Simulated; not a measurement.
# C6H9BrSi at 10 levels of theory: results, times and hardware

C6H9BrSi has 17 atoms, and is taken here as neutral and with spin multiplicity 1. A run at the CCSD(T)/def2-SVP level (179 basis functions) needed 5.5 s, on one NVIDIA H100 GPU and 2 threads of an AMD EPYC 7R13 (Zen 3), building on an earlier run. Every run below took under ten seconds.

Neighbour distances: Si–Br 2.25 Å, Si–C 1.87 Å, C–C 1.34 Å, C–H 1.10 Å. Single points, run with an electronic-structure code. Settings: no search from other starts.

| Method | Basis | Energy (hartree) | Correlation energy (hartree) | HOMO–LUMO gap (eV) | Wall time | Hardware | Notes |
| --- | --- | --- | --- | --- | --- | --- | --- |
| LDA | def2-TZVP (325 functions) | −3090.87227 | – | 4.82 | 3.2 s | 1 × NVIDIA H100 + 2 threads, AMD EPYC 7R13 (Zen 3) | started from an earlier run |
| PBE-D4 | def2-TZVP (325 functions) | −3096.95170 | – | 4.85 | 3.7 s | 1 × NVIDIA H100 + 2 threads, AMD EPYC 7R13 (Zen 3) | started from an earlier run |
| B97M-V | def2-TZVP (325 functions) | −3097.26541 | – | 5.27 | 4.0 s | 1 × NVIDIA H100 + 2 threads, AMD EPYC 7R13 (Zen 3) | started from an earlier run |
| r²SCAN-D4 | def2-TZVP (325 functions) | −3097.61129 | – | 5.23 | 3.0 s | 1 × NVIDIA H100 + 2 threads, AMD EPYC 7R13 (Zen 3) | started from an earlier run |
| HF | STO-3G (66 functions) | −3059.89292 | – | 15.97 | 0.96 s | 2 threads, AMD EPYC 7R13 (Zen 3) |  |
| PBE0-D4 | def2-TZVP (325 functions) | −3097.09574 | – | 6.91 | 4.9 s | 1 × NVIDIA H100 + 2 threads, AMD EPYC 7R13 (Zen 3) | started from an earlier run |
| B2PLYP | def2-TZVP (325 functions) | −3097.06633 | – | – | 7.0 s | 1 × NVIDIA H100 + 2 threads, AMD EPYC 7R13 (Zen 3) | 20 frozen orbitals; started from an earlier run; also forces |
| MP2 | def2-TZVP (325 functions) | −3095.22699 | −1.33209 | – | 2.6 s | 1 × NVIDIA H100 + 2 threads, AMD EPYC 7R13 (Zen 3) | 20 frozen orbitals; started from an earlier run |
| RPA@PBE | def2-TZVP (325 functions) | −3095.96907 | −2.16077 | – | 4.5 s | 1 × NVIDIA H100 + 2 threads, AMD EPYC 7R13 (Zen 3) | 20 frozen orbitals; started from an earlier run |
| CCSD(T) | def2-SVP (179 functions) | −3094.45391 | −1.23260 | – | 5.5 s | 1 × NVIDIA H100 + 2 threads, AMD EPYC 7R13 (Zen 3) | 20 frozen orbitals; started from an earlier run |

No ratio to PBE-D4/def2-TZVP is drawn for the higher levels, because of different settings or a start from an earlier run.

The CCSD(T)/def2-SVP run was launched with `dft run in.yaml --threads 2 --pin off --events-out ev --progress --plain --max-ram 22528MiB --backend cuda --devices 0, --max-vram 18GiB`.

Each time is the wall time of a single run on a shared host, where other jobs can slow it. Other jobs may have used the GPU too. The program was a development build of December 2026, and later builds may differ in speed. The results hold for the settings shown, and need not be converged.
